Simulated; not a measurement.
# What PBE and PBE0 cost for B4H4S

B4H4S has 9 atoms, and is taken here with a charge of −1 and with spin multiplicity 2. A run at the PBE0-D4/def2-TZVPD level (230 basis functions) needed 4.8 s, on 4 threads of an Arm Neoverse V2, building on an earlier run. Every run below took under ten seconds.

Neighbour distances: B–S 1.93 to 2.03 Å, B–B 1.67 to 1.75 Å, B–H 1.20 to 1.21 Å. Single points, computed with an electronic-structure code. Settings: def2-TZVPD (230 functions); unrestricted; no search from other starts; started from an earlier run. Each run used 4 threads of an Arm Neoverse V2.

| Method | Energy (hartree) | Wall time |
| --- | --- | --- |
| PBE-D4 | −499.71086 | 3.7 s |
| r²SCAN-D4 | −499.94544 | 6.5 s |
| PBE0-D4 | −499.76329 | 4.8 s |

No ratio to PBE-D4 is drawn for r²SCAN-D4 or PBE0-D4, because of a start from an earlier run. The highest filled level lies above zero in at least one run, where the extra charge is then held only by the finite basis.

The PBE0-D4 run was launched with `dft run in.yaml --threads 4 --pin off --events-out ev --progress --plain --max-ram 3916MiB`.

Each time is the wall time of a single run on a shared host, where other jobs can slow it. The times of the program are those of a development build of December 2026. Results belong to these settings; their convergence is not shown here.
